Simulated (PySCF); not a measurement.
# How long does CAM-B3LYP take for OsO3F2?

OsO3F2 has 6 atoms, and is taken here as neutral and with spin multiplicity 1. A run at the CAM-B3LYP level (102 basis functions) needed 11 s in PySCF, on 2 threads of an Intel Xeon Platinum 8259CL (Cascade Lake), building on an earlier run. Every run below took under a minute.

Neighbour distances: Os–F 1.89 Å, Os–O 1.70 Å. Single points with forces, computed with PySCF 2.14.0. Settings: Os def2-SVP with ECP60, O def2-SVP, F def2-SVP (102 functions); density fitting; started from an earlier run. Hardware for each run: 2 threads of an Intel Xeon Platinum 8259CL (Cascade Lake).
- BLYP: 11 s; energy −515.71306 hartree, HOMO–LUMO gap 3.09 eV
- revPBE: 10 s; energy −515.70137 hartree, HOMO–LUMO gap 3.11 eV
- CAM-B3LYP: 11 s; energy −515.49089 hartree, HOMO–LUMO gap 7.74 eV
- TPSSh: 13 s; energy −515.68504 hartree, HOMO–LUMO gap 4.10 eV

No ratio to BLYP is drawn for CAM-B3LYP or TPSSh, because of a start from an earlier run.

The CAM-B3LYP run was launched with `OMP_NUM_THREADS=2 python run.py`.

Each time is the wall time of a single run on a host shared with other jobs, which makes it rough. Results belong to these settings; their convergence is not shown here.
